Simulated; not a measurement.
# Timings for GdSe: PBE, r²SCAN and more

The system is a crystal of composition GdSe. A run at the r²SCAN+U level (2 atoms, 7×7×7 k mesh) took 15 s, on 2 threads of an Arm Neoverse V2. Every run below took under a minute.

Cell: 2 atoms, space group R-3m, edges of 5.061 Å, angles of 34.3°, 18.34 Å³ per atom. Single points with forces and stress, run with an electronic-structure code. Settings: spin-polarised.

| Method | Basis | k mesh | Gap (eV) | Pressure (GPa) | Net moment (μB) | Wall time | Hardware | Notes |
| --- | --- | --- | --- | --- | --- | --- | --- | --- |
| LDA | PAW, 420 eV | 7×7×7 | none | 18.8 | 7.08 | 7.9 s | 2 threads, Intel Xeon Platinum 8259CL (Cascade Lake) | also populations |
| PBE | PAW, 420 eV | 10×10×10 | none | 28.3 | 7.15 | 12 s | 2 threads, Arm Neoverse V2 | also fields on a grid |
| r²SCAN+U | PAW, 500 eV | 7×7×7 | none | 30.4 | 7.26 | 15 s | 2 threads, Arm Neoverse V2 | U = 2.5 eV on Gd; also populations and fields on a grid |

No ratio to PBE is drawn for r²SCAN+U, since the runs differ in settings.

The r²SCAN+U run was launched with `dft run input.yaml --threads 2 --pin off --max-ram 3072MiB --backend cpu --events-out ev --progress --plain --runs-dir out`.

Each time is the wall time of a single run on a host shared with other jobs, which makes it rough. The times of the program are those of a development build of December 2026. With spin, its times can include a search for a lower state. Results belong to these settings; their convergence is not shown here.
